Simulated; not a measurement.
# Timings for CH5GaN2Si: PBE, CCSD(T) and more

CH5GaN2Si has 10 atoms, and is taken here with a charge of +1 and with spin multiplicity 2. A run at the CCSD(T)/def2-TZVPP level (253 basis functions) needed 70 s, on one NVIDIA H100 GPU and 2 threads of an AMD EPYC 7R13 (Zen 3). Every run below took under five minutes.

Neighbour distances include: Ga–Si 2.42 Å, Si–N 1.73 Å, C–N 1.20 to 1.22 Å, Ga–H 1.57 Å. Single points, computed with an electronic-structure code. Settings: unrestricted.

| Method | Basis | Energy (hartree) | Correlation energy (hartree) | Wall time | Hardware | Notes |
| --- | --- | --- | --- | --- | --- | --- |
| PBE-D4 | def2-TZVPP (253 functions) | −2364.09419 | – | 11 s | 2 threads, AMD EPYC 7R13 (Zen 3) |  |
| r²SCAN-D4 | def2-TZVPP (253 functions) | −2364.58543 | – | 21 s | 2 threads, AMD EPYC 7R13 (Zen 3) |  |
| B3LYP-D4 | def2-TZVPP (253 functions) | −2364.78709 | – | 20 s | 2 threads, AMD EPYC 7R13 (Zen 3) |  |
| PBE0-D4 | def2-TZVPP (253 functions) | −2364.15103 | – | 20 s | 2 threads, AMD EPYC 7R13 (Zen 3) |  |
| ωB97M-V | def2-TZVPP (253 functions) | −2364.50244 | – | 53 s | 2 threads, AMD EPYC 7R13 (Zen 3) |  |
| B2PLYP | def2-TZVPP (253 functions) | −2364.08821 | – | 48 s | 2 threads, AMD EPYC 7R13 (Zen 3) | 17 frozen orbitals |
| MP2 | def2-QZVPP (480 functions) | −2362.79305 | −1.11803 | 28 s | 1 × NVIDIA H100 + 2 threads, AMD EPYC 7R13 (Zen 3) | 17 frozen orbitals |
| CCSD(T) | def2-TZVPP (253 functions) | −2362.54608 | −0.92732 | 70 s | 1 × NVIDIA H100 + 2 threads, AMD EPYC 7R13 (Zen 3) | 17 frozen orbitals |

No ratio to PBE-D4/def2-TZVPP is drawn for the higher levels, because of different hardware or settings or searches for a lower state. ⟨S²⟩ of the unrestricted determinant reaches 0.94, against 0.75 for a pure spin state. The T1 diagnostic reaches 0.049, so coupled cluster is less dependable here than usual.

The CCSD(T)/def2-TZVPP run was launched with `dft run in.yaml --threads 2 --pin off --events-out ev --progress --plain --max-ram 32768MiB --backend cuda --devices 0, --max-vram 18GiB`.

Each time is the wall time of a single run on a host shared with other jobs, which makes it rough. Other jobs may have used the GPU too. The times of the program are those of a development build of December 2026. Unless noted, its times include a search for a lower state from other starts. Results belong to these settings; their convergence is not shown here.
